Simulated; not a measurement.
# How long does PBE0 take for Ge13H20?

Ge13H20 has 33 atoms, and is taken here with a charge of −1 and with spin multiplicity 2. A run at the PBE0-D4/def2-TZVP level (744 basis functions) needed 23 s, on one NVIDIA H100 GPU and 4 threads of an AMD EPYC 7R13 (Zen 3).

Neighbour distances: Ge–Ge 2.44 to 2.45 Å, Ge–H 1.56 Å. Single points, run with an electronic-structure code. Settings: def2-TZVP (744 functions); unrestricted; no search from other starts; density fitting. Each run used one NVIDIA H100 GPU and 4 threads of an AMD EPYC 7R13 (Zen 3).

| Method | Energy (hartree) | Wall time | Notes |
| --- | --- | --- | --- |
| PBE-D4 | −27009.28627 | 11 s | started from an earlier run |
| BHLYP-D4 | −27013.13534 | 38 s | started from an earlier run |
| PBE0-D4 | −27010.00262 | 23 s |  |

No ratio to PBE-D4 is drawn for BHLYP-D4 or PBE0-D4, because of different settings or a start from an earlier run. The highest filled level lies above zero in at least one run, where the extra charge is then held only by the finite basis.

The PBE0-D4 run was launched with `dft run in.yaml --threads 4 --pin off --events-out ev --progress --plain --max-ram 66560MiB --backend cuda --devices 0, --max-vram 37GiB`.

Times are wall-clock times, each measured once on a shared host, where other jobs can slow it. Other jobs may have used the GPU too. The program was a development build of December 2026, and later builds may differ in speed. The results hold for the settings shown, and need not be converged.
